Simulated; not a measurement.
# Timings for KBCl3: PBE, CCSD(T) and more

KBCl3 has 5 atoms, and is taken here with a charge of +1 and with spin multiplicity 1. A run at the CCSD(T)/def2-TZVPPD level (226 basis functions) finished in 44 s, on 4 threads of an Arm Neoverse V1. Every run below took under a minute.

Neighbour distances: K–Cl 3.26 Å, B–Cl 1.70 to 1.76 Å. Single points, computed with an electronic-structure code. Each one ran with 4 threads of an Arm Neoverse V1.

| Method | Basis | Energy (hartree) | Correlation energy (hartree) | HOMO–LUMO gap (eV) | Wall time | Notes |
| --- | --- | --- | --- | --- | --- | --- |
| PBE-D4 | def2-TZVPPD (226 functions) | −2004.57206 | – | – | 3.1 s |  |
| revPBE-D4 | def2-TZVPPD (226 functions) | −2005.03946 | – | – | 3.6 s |  |
| B97M-V | def2-TZVPPD (226 functions) | −2004.89263 | – | – | 13 s |  |
| r²SCAN-D4 | def2-TZVPPD (226 functions) | −2005.24933 | – | – | 6.5 s |  |
| HF | STO-3G (45 functions) | −1981.26191 | – | – | 0.15 s |  |
| B3LYP-D4 | def2-TZVPPD (226 functions) | −2005.45189 | – | – | 5.5 s |  |
| HSE06-D4 | def2-TZVPPD (226 functions) | −2004.70204 | – | – | 6.5 s |  |
| PBE0-D4 | def2-TZVPPD (226 functions) | −2004.73505 | – | 7.42 | 5.5 s |  |
| B2PLYP | def2-TZVPPD (226 functions) | −2004.82793 | – | – | 10 s | 21 frozen orbitals |
| MP2 | def2-QZVPPD (370 functions) | −2003.34920 | −0.92971 | – | 25 s | 21 frozen orbitals |
| CCSD(T) | def2-TZVPPD (226 functions) | −2003.28077 | −0.91052 | – | 44 s | 21 frozen orbitals |

At the same numerical settings on the same kind of machine, PBE0-D4/def2-TZVPPD took about 1.8 times as long as PBE-D4/def2-TZVPPD, B2PLYP/def2-TZVPPD about 3.3 times and CCSD(T)/def2-TZVPPD about 14 times. No ratio to PBE-D4/def2-TZVPPD is drawn for MP2/def2-QZVPPD, since the runs differ in settings.

The CCSD(T)/def2-TZVPPD run was launched with `dft run in.yaml --threads 4 --pin off --events-out ev --progress --plain --max-ram 9574MiB`.

Each time is the wall time of a single run on a shared host, where other jobs can slow it. The times of the program are those of a development build of December 2026. Unless noted, its times include a search for a lower state from other starts. The results hold for the settings shown, and need not be converged.
